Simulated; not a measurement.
# Timings for CH4AlClO3Zn2: PBE, CCSD(T) and more

CH4AlClO3Zn2 has 12 atoms, and is taken here as neutral and with spin multiplicity 1. A run at the CCSD(T)/def2-TZVPP level (392 basis functions) finished in 32 s, on one NVIDIA H100 GPU and 4 threads of an AMD EPYC 7R13 (Zen 3). Every run below took under a minute.

Neighbour distances include: Zn–Zn 2.82 Å, Zn–Cl 2.13 Å, Zn–Al 2.81 Å, Zn–O 1.76 to 2.34 Å. The geometry need not be a minimum. Single points, computed with an electronic-structure code. Hardware for each run: one NVIDIA H100 GPU and 4 threads of an AMD EPYC 7R13 (Zen 3).

| Method | Basis | Energy (hartree) | Correlation energy (hartree) | HOMO–LUMO gap (eV) | Wall time | Notes |
| --- | --- | --- | --- | --- | --- | --- |
| BLYP-D4 | def2-TZVPP (392 functions) | −4528.14562 | – | – | 8.0 s |  |
| PBE-D4 | def2-TZVPP (392 functions) | −4526.86131 | – | – | 10 s |  |
| B97M-V | def2-TZVPP (392 functions) | −4527.04392 | – | – | 7.5 s |  |
| r²SCAN-D4 | def2-TZVPP (392 functions) | −4527.79631 | – | – | 9.0 s |  |
| B3LYP-D4 | def2-TZVPP (392 functions) | −4528.15586 | – | – | 4.3 s |  |
| PBE0-D4 | def2-TZVPP (392 functions) | −4526.95338 | – | 6.16 | 6.5 s |  |
| ωB97M-V | def2-TZVPP (392 functions) | −4527.69353 | – | – | 8.5 s |  |
| B2PLYP | def2-TZVPP (392 functions) | −4527.02547 | – | – | 6.5 s | 32 frozen orbitals |
| MP2 | def2-QZVPP (688 functions) | −4524.65374 | −2.34397 | – | 11 s | 32 frozen orbitals |
| RPA@PBE | def2-TZVPP (392 functions) | −4525.09642 | −3.06495 | – | 6.5 s | 32 frozen orbitals |
| CCSD(T) | def2-TZVPP (392 functions) | −4524.36896 | −2.17851 | – | 32 s | 32 frozen orbitals |

No ratio to PBE-D4/def2-TZVPP is drawn for the higher levels, because of different settings or a GPU on a shared host.

The CCSD(T)/def2-TZVPP run was launched with `dft run in.yaml --threads 4 --pin off --events-out ev --progress --plain --max-ram 66560MiB --backend cuda --devices 0, --max-vram 37GiB`.

Each time is the wall time of a single run on a host shared with other jobs, which makes it rough. Other jobs may have used the GPU too. The program was a development build of December 2026, and later builds may differ in speed. Unless noted, its times include a search for a lower state from other starts. The results hold for the settings shown, and need not be converged.
